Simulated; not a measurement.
# Timings for C4H2Li: HF and r²SCAN

C4H2Li (SMILES [CH][C]1[Li][C]1[CH]) has 7 atoms, and is taken here as neutral and with spin multiplicity 2. A run at the r²SCAN-D4/def2-SVP level (75 basis functions) took 4.8 s, on 1 thread of an Arm Neoverse V1. Every run below took under ten seconds.

Neighbour distances: C–C 1.21 to 1.38 Å, Li–C 2.09 to 2.25 Å, C–H 1.05 to 1.07 Å. Single points, computed with an electronic-structure code. Settings: unrestricted. Each run used 1 thread of an Arm Neoverse V1.

| Method | Basis | Energy (hartree) | Wall time | Notes |
| --- | --- | --- | --- | --- |
| r²SCAN-D4 | def2-SVP (75 functions) | −160.74869 | 4.8 s | no search from other starts |
| HF | STO-3G (27 functions) | −157.90734 | 0.58 s |  |

No cost ratio is given, since the runs differ in settings. ⟨S²⟩ of the unrestricted determinant reaches 2.06, against 0.75 for a pure spin state.

The r²SCAN-D4/def2-SVP run was launched with `dft run input.yaml --threads 1 --pin off --max-ram 2610MiB --events-out events.jsonl --progress --plain --runs-dir runs`.

Each time is the wall time of a single run on a shared host, where other jobs can slow it. The times of the program are those of a development build of December 2026. Unless noted, its times include a search for a lower state from other starts. Results belong to these settings; their convergence is not shown here.
